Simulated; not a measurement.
# C5H5ClSe at 3 levels of theory: results, times and hardware

C5H5ClSe (SMILES Cc1c[se]cc1Cl) has 12 atoms, and is taken here as neutral and with spin multiplicity 1. A run at the CCSD(T)/def2-SVP level (145 basis functions) finished in 59 s, on 4 threads of an Arm Neoverse N1.

Neighbour distances: C–Se 1.87 Å, C–Cl 1.75 Å, C–C 1.37 to 1.50 Å, C–H 1.09 to 1.10 Å. Single points, run with an electronic-structure code. Each one ran with 4 threads of an Arm Neoverse N1.
- MP2 (def2-TZVPP, 315 functions; 19 frozen orbitals): 17 s; energy −3052.92074 hartree, correlation energy −1.27401 hartree
- CCSD(T) (def2-SVP, 145 functions; 19 frozen orbitals): 59 s; energy −3052.09883 hartree, correlation energy −1.12140 hartree

No ratio is drawn from the two times, since the runs differ in settings.

Another geometry was used too. Neighbour distances: C–Se 1.85 Å, C–Cl 1.72 Å, C–C 1.36 to 1.49 Å, C–H 1.07 to 1.09 Å. Single point, computed with an electronic-structure code. Settings: def2-SVP (145 functions); no search from other starts. r²SCAN-D4 took 4.2 s on 4 threads of an Arm Neoverse N1. Result: energy −3054.55529 hartree.

The CCSD(T)/def2-SVP run was launched with `dft run input.yaml --threads 4 --pin off --max-ram 7830MiB --events-out events.jsonl --progress --plain --runs-dir runs`.

Each time is the wall time of a single run on a shared host, where other jobs can slow it. The times of the program are those of a development build of December 2026. Unless noted, its times include a search for a lower state from other starts. The results hold for the settings shown, and need not be converged.
